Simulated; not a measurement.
# Timings for CH4BO: PBE, CCSD(T) and more

CH4BO (SMILES CB[O-]) has 7 atoms, and is taken here with a charge of −1 and with spin multiplicity 1. A run at the CCSD(T)/def2-TZVPPD level (182 basis functions) took 35 s, on 2 threads of an Arm Neoverse V2. Every run below took under a minute.

Neighbour distances: B–O 1.28 Å, B–C 1.63 Å, C–H 1.10 Å, B–H 1.27 Å. Single points, computed with an electronic-structure code. Settings: def2-TZVPPD (182 functions). Hardware for each run: 2 threads of an Arm Neoverse V2.

| Method | Energy (hartree) | Correlation energy (hartree) | HOMO–LUMO gap (eV) | Wall time | Notes |
| --- | --- | --- | --- | --- | --- |
| PBE-D4 | −140.53600 | – | – | 1.6 s |  |
| r²SCAN-D4 | −140.63012 | – | – | 3.1 s |  |
| B3LYP-D4 | −140.73223 | – | – | 2.2 s |  |
| PBE0-D4 | −140.54302 | – | 4.20 | 1.9 s |  |
| ωB97M-V | −140.64899 | – | – | 6.5 s |  |
| CCSD(T) | −140.42537 | −0.58774 | – | 35 s | 3 frozen orbitals |

On like hardware and at like settings, r²SCAN-D4 took about 1.9 times as long as PBE-D4, ωB97M-V about 4.0 times and CCSD(T) about 22 times.

The CCSD(T) run was launched with `dft run in.yaml --threads 2 --pin off --events-out ev --progress --plain --max-ram 4352MiB`.

Times are wall-clock times, each measured once on a shared host, where other jobs can slow it. The program was a development build of December 2026, and later builds may differ in speed. Unless noted, its times include a search for a lower state from other starts. Results belong to these settings; their convergence is not shown here.
